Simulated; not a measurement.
# Timings for CH3OSb: r²SCAN, CCSD(T) and more

CH3OSb (SMILES [CH2]=[Sb][OH]) has 6 atoms, and is taken here as neutral and with spin multiplicity 1. A run at the CCSD(T)/def2-TZVPP level (154 basis functions) needed 26 s, on 2 threads of an Intel Xeon at 2.7 GHz. Every run below took under a minute.

Neighbour distances: Sb–O 1.98 Å, C–Sb 1.97 Å, O–H 0.96 Å, C–H 1.08 Å. Single points, run with an electronic-structure code. Settings: core potential. Each one ran with 2 threads of an Intel Xeon at 2.7 GHz.
- PBE0 (def2-TZVPD, 160 functions; also forces): 2.8 s; energy −355.28149 hartree, HOMO–LUMO gap 4.52 eV, dipole 1.27 D
- CCSD(T) (def2-TZVPP, 154 functions; 6 frozen orbitals): 26 s; energy −354.53941 hartree, correlation energy −0.79500 hartree

No cost ratio is given, since the runs differ in settings.

Another geometry was used too. Neighbour distances: Sb–O 1.99 Å, C–Sb 1.97 Å, O–H 0.95 Å, C–H 1.07 Å. Single point, run with an electronic-structure code. Settings: def2-SVP (69 functions); no search from other starts; core potential. r²SCAN-D4 took 0.77 s on 2 threads of an Intel Xeon at 2.7 GHz. Result: energy −355.27782 hartree.

The CCSD(T)/def2-TZVPP run was launched with `dft run input.yaml --threads 2 --pin off --max-ram 4350MiB --events-out events.jsonl --progress --plain --runs-dir runs`.

Each time is the wall time of a single run on a host shared with other jobs, which makes it rough. The times of the program are those of a development build of December 2026. Unless noted, its times include a search for a lower state from other starts. The results hold for the settings shown, and need not be converged.
